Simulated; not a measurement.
# How long does PBE0 take for C2H6Fe?

C2H6Fe has 9 atoms, and is taken here with a charge of +1 and with spin multiplicity 4, which need not be its ground state. A run at the PBE0-D4/def2-TZVP level (143 basis functions) took 24 s, on 2 threads of an Arm Neoverse V1. Every run below took under a minute.

Neighbour distances: Fe–C 2.03 Å, C–H 1.10 Å. Single points, run with an electronic-structure code. Settings: def2-TZVP (143 functions); unrestricted; no search from other starts. Each run used 2 threads of an Arm Neoverse V1.

| Method | Energy (hartree) | Wall time | Notes |
| --- | --- | --- | --- |
| PBE-D4 | −1342.85800 | 20 s | started from an earlier run |
| r²SCAN-D4 | −1343.14474 | 57 s | started from an earlier run |
| PBE0-D4 | −1342.83787 | 24 s |  |

No ratio to PBE-D4 is drawn for r²SCAN-D4 or PBE0-D4, because of different settings or a start from an earlier run. ⟨S²⟩ of the unrestricted determinant reaches 4.78, against 3.75 for a pure spin state.

The PBE0-D4 run was launched with `dft run in.yaml --threads 2 --pin off --events-out ev --progress --plain --max-ram 4352MiB`.

Each time is the wall time of a single run on a shared host, where other jobs can slow it. The times of the program are those of a development build of December 2026. Results belong to these settings; their convergence is not shown here.
